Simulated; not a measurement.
# Cs8Pb8I11Br13 at 2 levels of theory: results, times and hardware

The system is a periodic cell of composition Cs8Pb8I11Br13. A run at the HSE06 level (40 atoms, 1×1×1 k mesh) took 64 s, on one NVIDIA H100 GPU and 2 threads of an AMD EPYC 7R13 (Zen 3). Every run below took under five minutes.

Cell: 40 atoms, space group P1, edges of 11.940 Å, angles of 90°, 42.56 Å³ per atom. Single point with forces, populations and analysis of states, computed with an electronic-structure code. Settings: plane waves to 420 eV with PAW; a 1×1×1 k mesh; no spin polarisation. HSE06 took 64 s on one NVIDIA H100 GPU and 2 threads of an AMD EPYC 7R13 (Zen 3). Result: gap 2.44 eV, largest force 0.450 eV/Å.

Starting cell: 40 atoms, space group P1, edges of 12.092 Å, angles of 90°, 44.20 Å³ per atom. Relaxation of the atoms and part of the cell, run with an electronic-structure code. Further output: populations. Settings: plane waves to 420 eV with PAW; a 1×1×1 shifted k mesh; no spin polarisation; symmetry off. PBEsol took 78 s on one NVIDIA H100 GPU and 2 threads of an AMD EPYC 7R13 (Zen 3). Result: relaxed volume 42.56 Å³/atom, gap 2.86 eV.

The HSE06 run was launched with `dft run in.yaml --threads 2 --pin off --max-ram 30400MiB --runs-dir r --events-out ev --progress --plain --backend cuda --devices 0, --max-vram 18GiB`.

Each time is the wall time of a single run on a host shared with other jobs, which makes it rough. Other jobs may have used the GPU too. The program was a development build of December 2026, and later builds may differ in speed. Gaps are read on the k mesh, which can miss the band edges. Results belong to these settings; their convergence is not shown here.
